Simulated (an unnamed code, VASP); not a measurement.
KRh2S2: results and run times by method

The system is a crystal of composition KRh2S2. A relaxation of cell and atoms at the r²SCAN level (5 atoms, 7×7×7 k mesh) needed 49 min in VASP, with 1 MPI rank on an Intel Xeon.

Starting cell: 5 atoms, space group I4/mmm, edges of 3.825, 3.825 and 7.014 Å, angles of 74.2°, 74.2° and 90°, 18.93 Å³ per atom. Relaxation of cell and atoms, computed with VASP 6.6.1. Settings: plane waves to 550 eV with PAW (K_sv, Rh_pv, S); a 7×7×7 k mesh; no spin polarisation. r²SCAN took 49 min with 1 MPI rank on an Intel Xeon. Result: relaxed volume 19.64 Å³/atom, no gap.

The time of r²SCAN includes a first relaxation with PBE, which took 14 min.

Starting cell: 5 atoms, space group I4/mmm, edges of 3.819, 3.819 and 7.003 Å, angles of 74.2°, 74.2° and 90°, 18.84 Å³ per atom. Relaxation of cell and atoms, run with the unnamed code. Settings: plane waves to 420 eV with PAW; a 5×5×5 k mesh; no spin polarisation; PBEsol. Result: relaxed volume 18.96 Å³/atom, no gap.

Each step of the r²SCAN run was launched with:
    mpirun -np 1 vasp_std > vasp.out

Times are wall-clock times, each measured once on a host shared with other jobs, which makes it rough. Results belong to these settings; their convergence is not shown here.
